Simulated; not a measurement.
How long does CCSD(T) take for CH3AlN?

CH3AlN has 6 atoms, and is taken here with a charge of −1 and with spin multiplicity 1. A run at the CCSD(T)/def2-TZVPPD level (173 basis functions) finished in 20 s, on 2 threads of an Arm Neoverse V2. Every run below took under a minute.

Neighbour distances: Al–N 1.75 Å, C–N 1.25 Å, Al–H 1.61 Å, C–H 1.13 Å. Single points, run with an electronic-structure code. Settings: def2-TZVPPD (173 functions). Each run used 2 threads of an Arm Neoverse V2.

Method     Energy (hartree)  Correlation energy (hartree)  HOMO–LUMO gap (eV)  Wall time  Notes
PBE-D4     −336.84873        –                             –                   1.4 s
r²SCAN-D4  −337.01507        –                             –                   2.8 s
B3LYP-D4   −337.13449        –                             –                   2.1 s
PBE0-D4    −336.86394        –                             2.75                1.8 s
ωB97M-V    −337.03313        –                             –                   7.0 s
CCSD(T)    −336.46356        −0.51391                      –                   20 s       7 frozen orbitals

At the same numerical settings on the same kind of machine, r²SCAN-D4 took about 2.0 times as long as PBE-D4, ωB97M-V about 5.0 times and CCSD(T) about 14 times. The highest filled level lies above zero in at least one run, where the extra charge is then held only by the finite basis.

The CCSD(T) run was launched with:
    dft run in.yaml --threads 2 --pin off --events-out ev --progress --plain --max-ram 4352MiB

Times are wall-clock times, each measured once on a host shared with other jobs, which makes it rough. The program was a development build of December 2026, and later builds may differ in speed. Unless noted, its times include a search for a lower state from other starts. The results hold for the settings shown, and need not be converged.
